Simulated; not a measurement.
Timings for Ta23InO60: PBEsol and r²SCAN

The system is a supercell of composition Ta23InO60. A run at the r²SCAN level (84 atoms, 1×1×1 k mesh) finished in 3.1 s, on one NVIDIA H100 GPU and 4 threads of an AMD EPYC 7R13 (Zen 3).

Cell: 84 atoms, edges of 13.272, 13.272 and 10.709 Å, angles of 90°, 90° and 50.9°, 17.42 Å³ per atom. Single points with forces, run with an electronic-structure code. Settings: a 1×1×1 k mesh; no spin polarisation. Hardware for each run: one NVIDIA H100 GPU and 4 threads of an AMD EPYC 7R13 (Zen 3).

Method  Basis                         Gap (eV)  Largest force (eV/Å)  Wall time  Notes
PBEsol  PAW (an earlier set), 420 eV  0.01      0.029                 2.2 s      started from an earlier run
r²SCAN  PAW (an earlier set), 500 eV  none      0.176                 3.1 s

No ratio is drawn from the two times, since the runs differ in settings.

Times are wall-clock times, each measured once on a shared host, where other jobs can slow it. Other jobs may have used the GPU too. The program was a development build of December 2026, and later builds may differ in speed. Gaps lie between the cell's highest filled and lowest empty level on the k mesh. The 1×1×1 mesh is coarse, and a denser one would cost more. The results hold for the settings shown, and need not be converged.
